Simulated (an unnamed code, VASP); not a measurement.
What PBE cost for Fe3Br

The system is a crystal of composition Fe3Br.

Cell: 4 atoms, space group Pm-3m, edges of 3.868 Å, angles of 90°, 14.47 Å³ per atom. Single points with populations, computed with VASP 6.6.1. Settings: plane waves to 520 eV with PAW (Br, Fe); a 12×12×12 k mesh; spin-polarised. Hardware for each run: 1 MPI rank on an Intel Xeon Platinum 8375C (Ice Lake).

Method  Gap (eV)  Pressure (GPa)  Net moment (μB)  Wall time
PBE     none      −0.2            8.68             7.3 min
RPBE    none      4.0             8.73             6.5 min

Another cell: 4 atoms, space group Pm-3m, edges of 4.058 Å, angles of 90°, 16.71 Å³ per atom. Single point with forces and stress, run with the unnamed code. Settings: plane waves to 500 eV with PAW; a 5×5×5 k mesh; no spin polarisation; r²SCAN. Result: no gap, pressure −28.1 GPa.

The r²SCAN run was launched with:
    dft run input.yaml --threads 1 --pin off --max-ram 2560MiB --backend cpu --events-out ev --progress --plain --runs-dir out

Each time is the wall time of a single run on a host shared with other jobs, which makes it rough. The unnamed code was a development build of December 2026. Results belong to these settings; their convergence is not shown here.
